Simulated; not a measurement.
# Be5Te4: results and run times by method

Be5Te4 has 9 atoms, and is taken here with a charge of +1 and with spin multiplicity 2. A run at the PBE0-D4/def2-TZVP level (295 basis functions) needed 37 s, on 4 threads of an Arm Neoverse V2, building on an earlier run. Every run below took under a minute.

Neighbour distances: Be–Te 2.29 to 2.51 Å, Be–Be 2.10 to 2.40 Å. Single points, run with an electronic-structure code. Settings: def2-TZVP (295 functions); unrestricted; no search from other starts; core potential; started from an earlier run. Hardware for each run: 4 threads of an Arm Neoverse V2.

| Method | Energy (hartree) | Wall time | Notes |
| --- | --- | --- | --- |
| PBE-D4 | −1145.74779 | 13 s | also forces |
| r²SCAN-D4 | −1146.28520 | 28 s |  |
| PBE0-D4 | −1145.84979 | 37 s |  |

No ratio to PBE-D4 is drawn for r²SCAN-D4 or PBE0-D4, since the runs differ in settings.

The PBE0-D4 run was launched with `dft run in.yaml --threads 4 --pin off --events-out ev --progress --plain --max-ram 6963MiB`.

Each time is the wall time of a single run on a host shared with other jobs, which makes it rough. The times of the program are those of a development build of December 2026. The results hold for the settings shown, and need not be converged.
